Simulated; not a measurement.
# How long does r²SCAN take for B2PH5F2?

B2PH5F2 (SMILES [BH3-][PH+](F)BF) has 10 atoms, and is taken here as neutral and with spin multiplicity 1. A run at the r²SCAN-D4/def2-SVP level (99 basis functions) took 2.8 s, on 2 threads of an AMD EPYC (Zen 3). Every run below took under ten seconds.

Neighbour distances include: P–F 1.63 Å, B–P 1.89 to 1.92 Å, B–F 1.30 Å, P–H 1.39 Å. Single points, computed with an electronic-structure code. Hardware for each run: 2 threads of an AMD EPYC (Zen 3).
- r²SCAN-D4 (def2-SVP, 99 functions; no search from other starts): 2.8 s; energy −593.32928 hartree
- HF (STO-3G, 34 functions): 0.51 s; energy −584.67458 hartree

No cost ratio is given, since the runs differ in settings.

The r²SCAN-D4/def2-SVP run was launched with `dft run input.yaml --threads 2 --pin off --max-ram 4350MiB --events-out events.jsonl --progress --plain --runs-dir runs`.

Times are wall-clock times, each measured once on a host shared with other jobs, which makes it rough. The times of the program are those of a development build of December 2026. Unless noted, its times include a search for a lower state from other starts. Results belong to these settings; their convergence is not shown here.
